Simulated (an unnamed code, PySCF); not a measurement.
# Timings for C5H7FNO: CCSD(T) and more

C5H7FNO (SMILES C[n+]1cocc1CF) has 15 atoms, and is taken here with a charge of +1 and with spin multiplicity 1. A run at the CCSD(T)/def2-SVP level (147 basis functions) took 41 s in the unnamed code, on 4 threads of an Arm Neoverse V1.

Neighbour distances include: C–F 1.37 Å, C–O 1.30 to 1.34 Å, C–N 1.32 to 1.44 Å, C–C 1.36 to 1.49 Å. NMR calculations, computed with PySCF 2.14.0 (with in-house routines). Settings: density fitting. Hardware for each run: 1 thread of an AMD EPYC 7B13 (Zen 3).
- KT3 (def2-SVP, 147 functions; continuum solvent, acetone; also field gradients and a triplet excitation): mean C shielding 93.3 ppm, mean H shielding 25.90 ppm, HOMO–LUMO gap 4.84 eV
- LC-ωPBE (pcSseg-1, 171 functions): mean C shielding 75.7 ppm, mean H shielding 25.60 ppm, HOMO–LUMO gap 11.85 eV
- PBE0 (pcSseg-1, 171 functions; also field gradients and fields on a grid): mean C shielding 74.7 ppm, mean H shielding 25.53 ppm, HOMO–LUMO gap 6.84 eV

No ratio to KT3/def2-SVP is drawn for LC-ωPBE/pcSseg-1 or PBE0/pcSseg-1, since the runs differ in settings.

Another geometry was used too. Neighbour distances include: C–F 1.37 Å, C–O 1.31 to 1.37 Å, C–N 1.32 to 1.47 Å, C–C 1.36 to 1.50 Å. Single points, run with the unnamed code. Hardware for each run: 4 threads of an Arm Neoverse V1.
- MP2 (def2-TZVPP, 346 functions; 8 frozen orbitals): 9.6 s; energy −423.55116 hartree, correlation energy −1.47321 hartree
- CCSD(T) (def2-SVP, 147 functions; 8 frozen orbitals): 41 s; energy −422.86369 hartree, correlation energy −1.27649 hartree

No ratio is drawn from the two times, since the runs differ in settings.

Neighbour distances include: C–F 1.37 Å, C–O 1.30 to 1.34 Å, C–N 1.32 to 1.44 Å, C–C 1.36 to 1.49 Å. Single point, run with the unnamed code. Settings: def2-SVP (147 functions); no search from other starts. r²SCAN-D4 took 1.8 s on 4 threads of an Arm Neoverse V1. Result: energy −423.74633 hartree.

The CCSD(T)/def2-SVP run was launched with `dft run input.yaml --threads 4 --pin off --max-ram 7830MiB --events-out events.jsonl --progress --plain --runs-dir runs`.

Times are wall-clock times, each measured once on a shared host, where other jobs can slow it. The unnamed code was a development build of December 2026, and later builds may differ in speed. Unless noted, its times include a search for a lower state from other starts. The results hold for the settings shown, and need not be converged.
